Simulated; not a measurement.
# What r²SCAN and PBE0 cost for LiGeNHOCl

LiGeNHOCl has 6 atoms, and is taken here as neutral and with spin multiplicity 3, which need not be its ground state. A run at the PBE0/def2-TZVPD level (203 basis functions) finished in 44 s, on 1 thread of an Arm Neoverse V1. Every run below took under a minute.

Neighbour distances include: Ge–Cl 2.14 Å, Ge–O 1.68 Å, Ge–N 1.73 Å, Li–Ge 2.37 Å. Single point, run with an electronic-structure code. Settings: def2-TZVPD (203 functions); unrestricted. PBE0 took 44 s on 1 thread of an Arm Neoverse V1. Result: energy −2674.76713 hartree.

Another geometry was used too. Neighbour distances include: Ge–Cl 2.15 Å, Ge–O 1.69 Å, Ge–N 1.74 Å, Li–Ge 2.39 Å. Single point, computed with an electronic-structure code. Settings: def2-SVP (92 functions); unrestricted; no search from other starts. r²SCAN-D4 took 7.5 s on 1 thread of an Arm Neoverse V1. Result: energy −2674.65619 hartree.

The PBE0/def2-TZVPD run was launched with `dft run input.yaml --threads 1 --pin off --max-ram 2610MiB --events-out events.jsonl --progress --plain --runs-dir runs`.

Times are wall-clock times, each measured once on a shared host, where other jobs can slow it. The times of the program are those of a development build of December 2026. Unless noted, its times include a search for a lower state from other starts. Results belong to these settings; their convergence is not shown here.
